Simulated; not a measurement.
# C4H4 at 5 levels of theory: results, times and hardware

C4H4 (SMILES C#C.C#C) has 8 atoms, and is taken here as neutral and with spin multiplicity 1. A geometry optimisation at the B3LYP-D4/def2-TZVPP level (180 basis functions) took 35 s, on 4 threads of an Arm Neoverse N1. Every run below took under a minute.

Neighbour distances at the start: C–C 1.22 Å, C–H 1.08 to 1.09 Å. No bond of normal length joins C2H2 and C2H2, which come within 2.65 Å. Geometry optimisations, computed with an electronic-structure code.

| Method | Basis | Energy (hartree) | Dipole (D) | Wall time | Hardware |
| --- | --- | --- | --- | --- | --- |
| PBE-D4 | def2-SVP (76 functions) | −154.33111 | 0.47 | 16 s | 2 threads, Intel Xeon at 2.5 GHz (Skylake/Cascade Lake) |
| r²SCAN-D4 | def2-TZVPP (180 functions) | −154.61720 | 0.34 | 48 s | 4 threads, Arm Neoverse N1 |
| HF | 6-31G* (68 functions) | −153.63768 | 0.35 | 16 s | 2 threads, Intel Xeon at 2.5 GHz (Skylake/Cascade Lake) |
| B3LYP-D4 | def2-TZVPP (180 functions) | −154.73721 | 0.34 | 35 s | 4 threads, Arm Neoverse N1 |
| PBE0-D4 | def2-TZVPP (180 functions) | −154.51866 | 0.37 | 20 s | 4 threads, Intel Xeon at 2.7 GHz |

No ratio to PBE-D4/def2-SVP is drawn for r²SCAN-D4/def2-TZVPP, B3LYP-D4/def2-TZVPP or PBE0-D4/def2-TZVPP, since the runs differ in hardware and settings.

The B3LYP-D4/def2-TZVPP run was launched with `dft run input.yaml --threads 4 --pin off --max-ram 10240MiB --backend cpu --events-out ev --progress --plain --runs-dir out`.

Each time is the wall time of a single run on a shared host, where other jobs can slow it. The program was a development build of December 2026, and later builds may differ in speed. Unless noted, its times include a search for a lower state from other starts. The results hold for the settings shown, and need not be converged.
